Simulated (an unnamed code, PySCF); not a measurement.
# What PBE and CCSD(T) cost for C4H18Si9

C4H18Si9 has 31 atoms, and is taken here as neutral and with spin multiplicity 1. A run at the CCSD(T)/def2-SVP level (308 basis functions) finished in PySCF, on 8 threads of an Intel Xeon 6975P-C (Granite Rapids).

Neighbour distances include: Si–Si 2.35 to 2.43 Å, Si–C 1.97 Å, C–C 1.35 to 1.49 Å, Si–H 1.50 Å. Single points, run with the unnamed code. Hardware for each run: one NVIDIA H100 GPU and 4 threads of an AMD EPYC 7R13 (Zen 3).

| Method | Basis | Energy (hartree) | Dipole (D) | Wall time | Notes |
| --- | --- | --- | --- | --- | --- |
| LDA | def2-TZVPP | −2756.94095 | 0.73 | 4.8 s | also forces |
| PBE-D4 | def2-TZVPP | −2767.36060 | 0.89 | 6.2 s | also forces |
| B97M-V | def2-TZVPP | −2768.22668 | 1.14 | 8.4 s | also forces |
| r²SCAN-D4 | def2-TZVPP | −2768.55325 | 0.83 | 5.7 s | also forces |
| B3LYP-D4 | def2-TZVPP | −2769.11765 | 0.77 | 7.2 s | also forces |
| PBE0-D4 | def2-TZVPP | −2767.63702 | 0.80 | 7.5 s | also forces |
| ωB97M-V | def2-TZVPP | −2768.56771 | 0.73 | 10 s | also forces |
| PBE-QIDH | def2-TZVPP | −2766.78543 | – | 9.5 s |  |
| MP2 | def2-TZVPP | −2764.23034 | – | 7.0 s |  |
| CCSD(T) | def2-SVP (259 functions) | −2763.05707 | – | 11 s |  |

No ratio to PBE-D4/def2-TZVPP is drawn for the higher levels, because of different settings or a GPU on a shared host.

Neighbour distances include: Si–Si 2.35 to 2.43 Å, Si–C 1.97 Å, C–C 1.35 to 1.49 Å, Si–H 1.50 Å. Single points, computed with PySCF 2.14.0. Settings: density fitting. Each run used 8 threads of an Intel Xeon 6975P-C (Granite Rapids).

| Method | Basis | Energy (hartree) | Correlation energy (hartree) | HOMO–LUMO gap (eV) | Dipole (D) | Notes |
| --- | --- | --- | --- | --- | --- | --- |
| PBE-D4 | def2-TZVPP (754 functions) | −2767.36093 | – | 2.87 | 0.89 |  |
| r²SCAN-D4 | def2-TZVPP (754 functions) | −2768.55348 | – | 3.13 | 0.83 |  |
| B3LYP-D4 | def2-TZVPP (754 functions) | −2769.11791 | – | 4.29 | 0.77 |  |
| B2PLYP | def2-TZVPP (754 functions) | −2767.59597 | – | – | – | 49 frozen orbitals |
| MP2 | def2-TZVPP (754 functions) | −2764.22916 | −1.76335 | – | – | 49 frozen orbitals |
| CCSD(T) | def2-SVP (308 functions) | −2763.05762 | −1.66451 | – | – | 49 frozen orbitals |

The CCSD(T)/def2-SVP (PySCF) run was launched with `python input.py`.

Each time is the wall time of a single run on a host shared with other jobs, which makes it rough. Other jobs may have used the GPU too. The unnamed code was a development build of December 2026, and later builds may differ in speed. Unless noted, its times include a search for a lower state from other starts. The results hold for the settings shown, and need not be converged.
